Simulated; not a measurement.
C2H5ClFGaO: results and run times by method

C2H5ClFGaO (SMILES CC[O][Ga]([F])[Cl]) has 11 atoms, and is taken here as neutral and with spin multiplicity 1. A run at the CCSD(T)/def2-TZVPP level (284 basis functions) finished in 6.5 s, on one NVIDIA H100 GPU and 2 threads of an AMD EPYC 7R13 (Zen 3).

Neighbour distances include: Ga–Cl 2.10 Å, Ga–F 1.75 Å, Ga–O 1.76 Å, C–O 1.42 Å. Single points, run with an electronic-structure code. Each one ran with one NVIDIA H100 GPU and 2 threads of an AMD EPYC 7R13 (Zen 3).

Method     Basis                       Energy (hartree)  Correlation energy (hartree)  HOMO–LUMO gap (eV)  Dipole (D)  Wall time  Notes
LDA        def2-TZVPP (284 functions)  −2633.15897       –                             4.45                –           2.3 s
revPBE-D4  def2-TZVPP (284 functions)  −2639.29879       –                             4.67                –           2.4 s
B97M-V     def2-TZVPP (284 functions)  −2639.04198       –                             5.17                –           3.6 s
r²SCAN-D4  def2-TZVPP (284 functions)  −2639.42541       –                             5.21                1.86        2.6 s      also forces
HSE06-D4   def2-TZVPP (284 functions)  −2638.89688       –                             6.32                –           3.1 s
LC-ωPBE    def2-TZVPP (284 functions)  −2639.06671       –                             12.25               –           3.3 s
PBE0-D4    def2-TZVPP (284 functions)  −2638.91746       –                             7.10                –           2.8 s
B2PLYP     def2-TZVPP (284 functions)  −2638.92265       –                             –                   –           3.4 s      18 frozen orbitals
MP2        def2-QZVPP (537 functions)  −2637.58588       −1.57238                      –                   –           6.5 s      18 frozen orbitals
RPA@PBE    def2-TZVPP (284 functions)  −2637.80062       −1.94583                      –                   –           3.6 s      18 frozen orbitals
CCSD(T)    def2-TZVPP (284 functions)  −2637.26802       −1.31992                      –                   –           6.5 s      18 frozen orbitals

No ratio to LDA/def2-TZVPP is drawn for the higher levels, because of different settings or a GPU on a shared host.

The CCSD(T)/def2-TZVPP run was launched with:
    dft run in.yaml --threads 2 --pin off --events-out ev --progress --plain --max-ram 22528MiB --backend cuda --devices 0, --max-vram 18GiB

Times are wall-clock times, each measured once on a host shared with other jobs, which makes it rough. Other jobs may have used the GPU too. The times of the program are those of a development build of December 2026. Unless noted, its times include a search for a lower state from other starts. Results belong to these settings; their convergence is not shown here.
